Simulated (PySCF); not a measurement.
# C5H2F3OS: results and run times by method

C5H2F3OS (SMILES FC(F)(F)c1ccoc1[S-]) has 12 atoms, and is taken here with a charge of −1 and with spin multiplicity 1. An NMR calculation at the PBE0/pcSseg-1 level (187 basis functions) took 27 s in PySCF, on 1 thread of an AMD EPYC 7B13 (Zen 3). Every run below took under a minute.

Neighbour distances include: C–S 1.67 Å, C–F 1.36 Å, C–O 1.36 Å, C–C 1.35 to 1.46 Å. NMR calculations, computed with PySCF 2.14.0 (with in-house routines). Settings: density fitting. Hardware for each run: 1 thread of an AMD EPYC 7B13 (Zen 3).

| Method | Basis | Mean C shielding (ppm) | Mean H shielding (ppm) | HOMO–LUMO gap (eV) | Wall time |
| --- | --- | --- | --- | --- | --- |
| BHandHLYP | def2-SVP (154 functions) | 65.4 | 26.08 | 7.14 | 19 s |
| PBE0 | pcSseg-1 (187 functions) | 51.5 | 25.48 | 5.27 | 27 s |

No ratio is drawn from the two times, since the runs differ in settings.

Times are wall-clock times, each measured once on a host shared with other jobs, which makes it rough. The results hold for the settings shown, and need not be converged.
